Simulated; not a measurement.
What PBE and PBE-QIDH cost for C4H9GeNO

C4H9GeNO has 16 atoms, and is taken here with a charge of −1 and with spin multiplicity 2. A run at the PBE-QIDH/def2-TZVPD level (360 basis functions) finished in 3.2 min, on 4 threads of an Intel Xeon at 2.5 GHz, building on an earlier run. Every run below took under five minutes.

Neighbour distances include: Ge–N 1.84 Å, Ge–C 1.94 Å, C–O 1.17 Å, C–N 1.19 Å. Single points, computed with an electronic-structure code. Settings: def2-TZVPD (360 functions); unrestricted; no search from other starts. Hardware for each run: 4 threads of an Intel Xeon at 2.5 GHz.

Method    Energy (hartree)  Wall time  Notes
PBE-D4    −2364.31675       37 s       started from an earlier run
PBE0-D4   −2364.38309       1.9 min
PBE-QIDH  −2363.99498       3.2 min    15 frozen orbitals; started from an earlier run

No ratio to PBE-D4 is drawn for PBE0-D4 or PBE-QIDH, because of different settings or a start from an earlier run. The highest filled level lies above zero in at least one run, where the extra charge is then held only by the finite basis.

The PBE-QIDH run was launched with:
    dft run in.yaml --threads 4 --pin off --events-out ev --progress --plain --max-ram 4787MiB

Each time is the wall time of a single run on a host shared with other jobs, which makes it rough. The times of the program are those of a development build of December 2026. Results belong to these settings; their convergence is not shown here.
